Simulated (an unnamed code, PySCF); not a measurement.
# C6H18BN3 at 13 levels of theory: results, times and hardware

C6H18BN3 (SMILES CN(C)B(N(C)C)N(C)C) has 28 atoms, and is taken here as neutral and with spin multiplicity 1. A run at the CCSD(T)/def2-TZVPP level (562 basis functions) finished in 2.3 min in the unnamed code, on one NVIDIA H100 GPU and 4 threads of an AMD EPYC 7R13 (Zen 3).

Neighbour distances: C–N 1.44 Å, B–N 1.44 Å, C–H 1.09 to 1.10 Å. Single points, run with the unnamed code. Each one ran with one NVIDIA H100 GPU and 4 threads of an AMD EPYC 7R13 (Zen 3).

| Method | Basis | Energy (hartree) | Correlation energy (hartree) | HOMO–LUMO gap (eV) | Wall time | Notes |
| --- | --- | --- | --- | --- | --- | --- |
| BLYP-D4 | def2-TZVPP (562 functions) | −428.64882 | – | 4.55 | 2.1 s |  |
| revPBE-D4 | def2-TZVPP (562 functions) | −428.75031 | – | 4.71 | 2.3 s |  |
| B97M-V | def2-TZVPP (562 functions) | −428.80915 | – | 5.11 | 3.7 s |  |
| r²SCAN-D4 | def2-TZVPP (562 functions) | −428.56279 | – | 5.48 | 3.2 s | also forces |
| CAM-B3LYP-D4 | def2-TZVPP (562 functions) | −428.61191 | – | 8.76 | 3.1 s |  |
| HSE06-D4 | def2-TZVPP (562 functions) | −428.28928 | – | 5.91 | 3.1 s |  |
| PBE0-D4 | def2-TZVPP (562 functions) | −428.31660 | – | 6.68 | 2.6 s |  |
| B2PLYP | def2-TZVPP (562 functions) | −428.42735 | – | – | 4.2 s | 10 frozen orbitals |
| MP2 | def2-QZVPP (1110 functions) | −427.87774 | −1.91207 | – | 20 s | 10 frozen orbitals |
| RPA@PBE | def2-TZVPP (562 functions) | −428.80845 | −2.96609 | – | 6.0 s | 10 frozen orbitals |
| CCSD(T) | def2-TZVPP (562 functions) | −427.90646 | −1.96101 | – | 2.3 min | 10 frozen orbitals |

No ratio to BLYP-D4/def2-TZVPP is drawn for the higher levels, because of different settings or a GPU on a shared host.

Another geometry was used too. Neighbour distances: C–N 1.44 Å, B–N 1.43 Å, C–H 1.09 to 1.10 Å. NMR calculations, run with PySCF 2.14.0 (with in-house routines). Settings: density fitting. Each run used 1 thread of an Arm Neoverse V2.

| Method | Basis | Mean C shielding (ppm) | Mean H shielding (ppm) | HOMO–LUMO gap (eV) | Notes |
| --- | --- | --- | --- | --- | --- |
| PW91 | def2-SVP (230 functions) | 149.7 | 29.03 | 5.03 |  |
| B97-2 | 6-31G* (176 functions) | 155.1 | 29.86 | 7.76 | also field gradients |

The CCSD(T)/def2-TZVPP run was launched with `dft run in.yaml --threads 4 --pin off --events-out ev --progress --plain --max-ram 46080MiB --backend cuda --devices 0, --max-vram 37GiB`.

Times are wall-clock times, each measured once on a shared host, where other jobs can slow it. Other jobs may have used the GPU too. The unnamed code was a development build of December 2026, and later builds may differ in speed. Unless noted, its times include a search for a lower state from other starts. The results hold for the settings shown, and need not be converged.
